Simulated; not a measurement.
# Timings for C3H6O: PBE, HSE06 and more

The system is C3H6O in a periodic box. A run at the HSE06-D3(BJ) level (10 atoms, 1×1×1 k mesh) needed 5.1 s, on one NVIDIA H100 GPU and 2 threads of an AMD EPYC 7R13 (Zen 3).

Cell: 10 atoms, edges of 14.629, 15.129 and 15.629 Å, angles of 90°. Single points, run with an electronic-structure code. Settings: a 1×1×1 k mesh; no spin polarisation. Each run used one NVIDIA H100 GPU and 2 threads of an AMD EPYC 7R13 (Zen 3).

| Method | Basis | Gap (eV) | Largest force (eV/Å) | Wall time | Notes |
| --- | --- | --- | --- | --- | --- |
| PBE | PAW, 420 eV | 3.97 | 0.020 | 2.2 s | also forces |
| revPBE-D3(BJ) | PAW, 420 eV | 3.99 | 0.266 | 2.5 s | also forces |
| r²SCAN | PAW, 500 eV | 4.55 | 0.763 | 4.9 s | also forces |
| HSE06-D3(BJ) | PAW, 420 eV | 5.94 | – | 5.1 s |  |

No ratio to PBE is drawn for r²SCAN or HSE06-D3(BJ), since the runs differ in settings. From PBE to HSE06-D3(BJ) the gap goes from 3.97 to 5.94 eV.

Each time is the wall time of a single run on a shared host, where other jobs can slow it. Other jobs may have used the GPU too. The program was a development build of December 2026, and later builds may differ in speed. Gaps lie between the cell's highest filled and lowest empty level on the k mesh. The results hold for the settings shown, and need not be converged.
